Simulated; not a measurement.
# What PBE and r²SCAN cost for SrCu5

The system is a crystal of composition SrCu5. A relaxation of cell and atoms at the r²SCAN level (6 atoms, 9×9×10 k mesh) finished in 5.7 min, on 1 thread of an Arm Neoverse V1. Every run below took under ten minutes.

Starting cell: 6 atoms, space group P6/mmm, edges of 5.214, 5.214 and 4.124 Å, angles of 90°, 90° and 120°, 16.18 Å³ per atom. Relaxations of cell and atoms, computed with an electronic-structure code. Settings: no spin polarisation. Each run used 1 thread of an Arm Neoverse V1.
- PBE (plane waves to 420 eV with PAW; 12×12×10 mesh): 5.1 min; relaxed volume 16.26 Å³/atom, no gap
- r²SCAN (plane waves to 500 eV with PAW; 9×9×10 mesh): 5.7 min; relaxed volume 15.66 Å³/atom, no gap

No cost ratio is given, since the runs differ in settings.

The r²SCAN run was launched with `dft run input.yaml --threads 1 --pin off --max-ram 2560MiB --backend cpu --events-out ev --progress --plain --runs-dir out`.

Each time is the wall time of a single run on a shared host, where other jobs can slow it. The times of the program are those of a development build of December 2026. The results hold for the settings shown, and need not be converged.
